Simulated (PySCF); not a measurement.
# How long does CAM-B3LYP take for PbH4O4?

PbH4O4 has 9 atoms, and is taken here as neutral and with spin multiplicity 1. A run at the CAM-B3LYP level (102 basis functions) finished in 8.7 s in PySCF, on 2 threads of an Arm Neoverse V1, building on an earlier run. Every run below took under ten seconds.

Neighbour distances: Pb–O 2.09 to 2.10 Å, O–H 0.97 Å. Single points with forces, computed with PySCF 2.14.0. Settings: Pb def2-SVP with ECP60, O def2-SVP, H def2-SVP (102 functions); density fitting; started from an earlier run. Hardware for each run: 2 threads of an Arm Neoverse V1.

| Method | Energy (hartree) | HOMO–LUMO gap (eV) | Dipole (D) | Wall time |
| --- | --- | --- | --- | --- |
| BP86 | −496.05789 | 2.84 | 0.08 | 7.2 s |
| HF | −493.28347 | 12.95 | 0.10 | 2.4 s |
| CAM-B3LYP | −495.75082 | 7.75 | 0.09 | 8.7 s |
| ωB97X | −495.84058 | 9.81 | 0.09 | 7.8 s |

No ratio to BP86 is drawn for CAM-B3LYP or ωB97X, because of a start from an earlier run.

The CAM-B3LYP run was launched with `OMP_NUM_THREADS=2 python run.py`.

Each time is the wall time of a single run on a host shared with other jobs, which makes it rough. Results belong to these settings; their convergence is not shown here.
